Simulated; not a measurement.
# C7H4ClN: results and run times by method

C7H4ClN (SMILES C#Cc1cncc(Cl)c1) has 13 atoms, and is taken here as neutral and with spin multiplicity 1. A run at the CCSD(T)/def2-SVP level (150 basis functions) finished in 52 s, on 2 threads of an Intel Xeon Platinum 8375C (Ice Lake).

Neighbour distances: C–Cl 1.74 Å, C–N 1.33 Å, C–C 1.21 to 1.43 Å, C–H 1.07 to 1.09 Å. Single points, run with an electronic-structure code. Hardware for each run: 2 threads of an Intel Xeon Platinum 8375C (Ice Lake).
- MP2 (def2-TZVPP, 346 functions; 13 frozen orbitals): 21 s; energy −782.86386 hartree, correlation energy −1.45686 hartree
- CCSD(T) (def2-SVP, 150 functions; 13 frozen orbitals): 52 s; energy −782.16883 hartree, correlation energy −1.27785 hartree

No cost ratio is given, since the runs differ in settings.

Another geometry was used too. Neighbour distances: C–Cl 1.73 Å, C–N 1.32 Å, C–C 1.20 to 1.41 Å, C–H 1.05 to 1.08 Å. Single point, computed with an electronic-structure code. Settings: def2-SVP (150 functions); no search from other starts. r²SCAN-D4 took 3.0 s on 2 threads of an Intel Xeon Platinum 8375C (Ice Lake). Result: energy −783.42918 hartree, HOMO–LUMO gap 4.15 eV.

The CCSD(T)/def2-SVP run was launched with `dft run input.yaml --threads 2 --pin off --max-ram 5220MiB --events-out events.jsonl --progress --plain --runs-dir runs`.

Times are wall-clock times, each measured once on a host shared with other jobs, which makes it rough. The times of the program are those of a development build of December 2026. Unless noted, its times include a search for a lower state from other starts. Results belong to these settings; their convergence is not shown here.
